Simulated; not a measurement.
# What r²SCAN and CCSD(T) cost for CH4SbSi

CH4SbSi (SMILES C=[SiH][SbH]) has 7 atoms, and is taken here as neutral and with spin multiplicity 2. A run at the CCSD(T)/def2-SVP level (78 basis functions) finished in 21 s, on 1 thread of an Intel Xeon Platinum 8259CL (Cascade Lake). Every run below took under a minute.

Neighbour distances include: Si–Sb 2.50 Å, Si–C 1.75 Å, Sb–H 1.73 Å, Si–H 1.49 Å. Single points, computed with an electronic-structure code. Settings: unrestricted; core potential. Each one ran with 1 thread of an Intel Xeon Platinum 8259CL (Cascade Lake).
- MP2 (def2-TZVPP, 179 functions; 10 frozen orbitals): 18 s; energy −568.96276 hartree, correlation energy −0.59493 hartree
- CCSD(T) (def2-SVP, 78 functions; 10 frozen orbitals): 21 s; energy −568.59582 hartree, correlation energy −0.38223 hartree

No cost ratio is given, since the runs differ in settings. ⟨S²⟩ of the unrestricted determinant reaches 1.15, against 0.75 for a pure spin state.

Another geometry was used too. Neighbour distances include: Si–Sb 2.50 Å, Si–C 1.76 Å, Sb–H 1.72 Å, Si–H 1.47 Å. Single point, run with an electronic-structure code. Settings: def2-SVP (78 functions); unrestricted; no search from other starts; core potential. r²SCAN-D4 took 3.9 s on 1 thread of an Intel Xeon Platinum 8259CL (Cascade Lake). Result: energy −570.11314 hartree.

The CCSD(T)/def2-SVP run was launched with `dft run input.yaml --threads 1 --pin off --max-ram 2610MiB --events-out events.jsonl --progress --plain --runs-dir runs`.

Each time is the wall time of a single run on a host shared with other jobs, which makes it rough. The program was a development build of December 2026, and later builds may differ in speed. Unless noted, its times include a search for a lower state from other starts. The results hold for the settings shown, and need not be converged.
